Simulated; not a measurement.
# The cost of calculations on C7H5F

C7H5F (SMILES C#CC1(F)C=CC=C1) has 13 atoms, and is taken here as neutral and with spin multiplicity 1. A run at the r²SCAN-D4/def2-SVP level (137 basis functions) finished in 4.8 s, on 2 threads of an Intel Xeon at 2.5 GHz (Skylake/Cascade Lake). Every run below took under ten seconds.

Neighbour distances: C–F 1.39 Å, C–C 1.20 to 1.51 Å, C–H 1.05 to 1.07 Å. Single points, computed with an electronic-structure code. Each one ran with 2 threads of an Intel Xeon at 2.5 GHz (Skylake/Cascade Lake).

| Method | Basis | Energy (hartree) | HOMO–LUMO gap (eV) | Wall time | Notes |
| --- | --- | --- | --- | --- | --- |
| r²SCAN-D4 | def2-SVP (137 functions) | −368.97956 | 3.47 | 4.8 s | no search from other starts |
| HF | STO-3G (45 functions) | −362.61678 | – | 0.76 s |  |

No ratio is drawn from the two times, since the runs differ in settings.

The r²SCAN-D4/def2-SVP run was launched with `dft run input.yaml --threads 2 --pin off --max-ram 5220MiB --events-out events.jsonl --progress --plain --runs-dir runs`.

Times are wall-clock times, each measured once on a host shared with other jobs, which makes it rough. The program was a development build of December 2026, and later builds may differ in speed. Unless noted, its times include a search for a lower state from other starts. The results hold for the settings shown, and need not be converged.
